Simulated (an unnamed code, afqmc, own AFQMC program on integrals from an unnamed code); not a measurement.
Timings for Al2B: PBE, B2PLYP and more

Al2B has 3 atoms, and is taken here with a charge of +1 and with spin multiplicity 1. A run at the B2PLYP/def2-QZVPP level (197 basis functions) finished in 2.0 min in the unnamed code, on 1 thread of an Arm Neoverse V2. Every run below took under five minutes.

Neighbour distances: Al–B 2.08 Å. Single points, run with the unnamed code. Settings: def2-QZVPP (197 functions); unrestricted. Hardware for each run: 1 thread of an Arm Neoverse V2.

Method   Energy (hartree)  Wall time  Notes
BLYP     −509.34225        83 s
PBE      −509.01836        78 s
B97M-V   −509.21199        3.9 min
r²SCAN   −509.25035        2.7 min
HF       −508.17980        81 s
B3LYP    −509.36403        2.5 min
PBE0     −509.05346        1.7 min
ωB97M-V  −509.26647        2.9 min
B2PLYP   −509.05590        2.0 min    11 frozen orbitals

No ratio to PBE is drawn for the higher levels, because of searches for a lower state. ⟨S²⟩ of the unrestricted determinant reaches 1.96, against 0.00 for a pure spin state.

The geometry is the same as above. Single point, run with afqmc (an in-house AFQMC program). Settings: cc-pVDZ (50 functions); 8 correlated electrons; integrals made beforehand; AFQMC/CISD (phaseless, with the CISD trial state; statistical error 0.98 millihartree). Result: energy −508.30617 hartree.

The B2PLYP/def2-QZVPP run was launched with:
    dft run in.yaml --threads 1 --pin off --events-out ev --progress --plain --max-ram 2393MiB

Times are wall-clock times, each measured once on a shared host, where other jobs can slow it. The times of the unnamed code are those of a development build of December 2026. Unless noted, its times include a search for a lower state from other starts. The results hold for the settings shown, and need not be converged.
